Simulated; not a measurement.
BSi2H4F at 6 levels of theory: results, times and hardware

BSi2H4F has 8 atoms, and is taken here as neutral and with spin multiplicity 1. A run at the CCSD(T)/def2-TZVPP level (202 basis functions) took 51 s, on 2 threads of an Arm Neoverse V2. Every run below took under a minute.

Neighbour distances include: Si–Si 2.15 Å, B–Si 1.99 Å, B–F 1.32 Å, Si–H 1.48 Å. Single points, run with an electronic-structure code. Settings: def2-TZVPP (202 functions). Hardware for each run: 2 threads of an Arm Neoverse V2.

Method     Energy (hartree)  Correlation energy (hartree)  HOMO–LUMO gap (eV)  Wall time  Notes
PBE-D4     −705.70182        –                             –                   1.9 s
r²SCAN-D4  −706.02130        –                             –                   4.0 s
B3LYP-D4   −706.19400        –                             –                   2.3 s
PBE0-D4    −705.75970        –                             3.56                2.6 s
ωB97M-V    −706.03966        –                             –                   8.5 s
CCSD(T)    −705.01580        −0.65175                      –                   51 s       12 frozen orbitals

With matching settings and hardware, r²SCAN-D4 took about 2.0 times as long as PBE-D4, ωB97M-V about 4.4 times and CCSD(T) about 26 times.

The CCSD(T) run was launched with:
    dft run in.yaml --threads 2 --pin off --events-out ev --progress --plain --max-ram 4352MiB

Each time is the wall time of a single run on a shared host, where other jobs can slow it. The program was a development build of December 2026, and later builds may differ in speed. Unless noted, its times include a search for a lower state from other starts. Results belong to these settings; their convergence is not shown here.
